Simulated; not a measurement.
# How long does CCSD(T) take for CH3FOSeSi?

CH3FOSeSi (SMILES F[Si]1([SeH])CO1) has 8 atoms, and is taken here as neutral and with spin multiplicity 1. A run at the CCSD(T)/def2-TZVPP level (225 basis functions) finished in 3.0 min, on 4 threads of an Arm Neoverse V1.

Neighbour distances include: Si–Se 2.24 Å, Si–F 1.58 Å, Si–O 1.63 Å, Si–C 1.79 Å. Single points, computed with an electronic-structure code. Each run used 4 threads of an Arm Neoverse V1.

| Method | Basis | Energy (hartree) | Correlation energy (hartree) | HOMO–LUMO gap (eV) | Dipole (D) | Wall time | Notes |
| --- | --- | --- | --- | --- | --- | --- | --- |
| PBE-D4 | def2-TZVPP (225 functions) | −2905.48607 | – | 4.82 | 1.81 | 2.6 s | also forces |
| r²SCAN-D4 | def2-TZVPP (225 functions) | −2906.07929 | – | 5.34 | 1.88 | 6.0 s | also forces |
| PBE0-D4 | def2-TZVPP (225 functions) | −2905.58952 | – | 6.95 | – | 3.4 s |  |
| ωB97M-V | def2-TZVPP (225 functions) | −2905.99769 | – | 11.08 | 2.01 | 13 s | also forces |
| ωB97X-V | def2-TZVPP (225 functions) | −2905.87267 | – | 11.42 | – | 8.5 s |  |
| B2PLYP | def2-TZVPP (225 functions) | −2905.57904 | – | – | – | 6.5 s | 17 frozen orbitals |
| MP2 | def2-QZVPP (420 functions) | −2904.34536 | −1.40195 | – | – | 22 s | 17 frozen orbitals |
| CCSD(T) | def2-TZVPP (225 functions) | −2903.97015 | −1.09367 | – | – | 3.0 min | 17 frozen orbitals |

On like hardware and at like settings, r²SCAN-D4/def2-TZVPP took about 2.3 times as long as PBE-D4/def2-TZVPP, and ωB97M-V/def2-TZVPP about 5.1 times. No ratio to PBE-D4/def2-TZVPP is drawn for the other higher levels, since the runs differ in settings.

The CCSD(T)/def2-TZVPP run was launched with `dft run in.yaml --threads 4 --pin off --events-out ev --progress --plain --max-ram 10444MiB`.

Each time is the wall time of a single run on a shared host, where other jobs can slow it. The program was a development build of December 2026, and later builds may differ in speed. Unless noted, its times include a search for a lower state from other starts. The results hold for the settings shown, and need not be converged.
